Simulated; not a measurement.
# NbVC2: results and run times by method

The system is a crystal of composition NbVC2. A run at the r²SCAN level (4 atoms, 18×18×18 k mesh) took 3.2 min, on 1 thread of an Intel Xeon Platinum 8259CL (Cascade Lake). Every run below took under five minutes.

Cell: 4 atoms, space group R-3m, edges of 5.274 Å, angles of 33.9°, 10.16 Å³ per atom. Single points with forces, stress, bands on a path, DOS, Bader charges, populations and fields on a grid, run with an electronic-structure code. Settings: an 18×18×18 k mesh; no spin polarisation. Each one ran with 1 thread of an Intel Xeon Platinum 8259CL (Cascade Lake).

| Method | Basis | Gap (eV) | Pressure (GPa) | Largest force (eV/Å) | Wall time |
| --- | --- | --- | --- | --- | --- |
| PBE | PAW, 420 eV | none | 0.0 | 0.004 | 1.9 min |
| r²SCAN | PAW, 500 eV | none | −1.5 | 0.026 | 3.2 min |

No ratio is drawn from the two times, since the runs differ in settings.

The r²SCAN run was launched with `dft run input.yaml --threads 1 --pin off --max-ram 2560MiB --backend cpu --events-out ev --progress --plain --runs-dir out`.

Each time is the wall time of a single run on a shared host, where other jobs can slow it. The program was a development build of December 2026, and later builds may differ in speed. Results belong to these settings; their convergence is not shown here.
